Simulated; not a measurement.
C2H10SSi2 at 2 levels of theory: results, times and hardware

C2H10SSi2 (SMILES C[SiH2][SiH2]CS) has 15 atoms, and is taken here as neutral and with spin multiplicity 1. A geometry optimisation at the B3LYP/6-31G level (77 basis functions) finished in 48 s, on 1 thread of an Intel Xeon Platinum 8559C (Emerald Rapids). Every run below took under a minute.

Neighbour distances at the start include: Si–Si 2.29 Å, C–S 1.78 Å, Si–C 1.79 to 1.86 Å, S–H 1.33 Å. Geometry optimisations, run with an electronic-structure code. Settings: 6-31G (77 functions).

Method  Energy (hartree)  Dipole (D)  Wall time  Hardware
r²SCAN  −1059.11537       2.42        47 s       2 threads, Intel Xeon Platinum 8488C (Sapphire Rapids)
B3LYP   −1059.30903       2.39        48 s       1 thread, Intel Xeon Platinum 8559C (Emerald Rapids)

No cost ratio is given, since the runs differ in hardware and settings.

The B3LYP run was launched with:
    dft run input.yaml --threads 1 --pin off --max-ram 2048MiB --backend cpu --events-out ev --progress --plain --runs-dir out

Each time is the wall time of a single run on a shared host, where other jobs can slow it. The times of the program are those of a development build of December 2026. Unless noted, its times include a search for a lower state from other starts. Results belong to these settings; their convergence is not shown here.
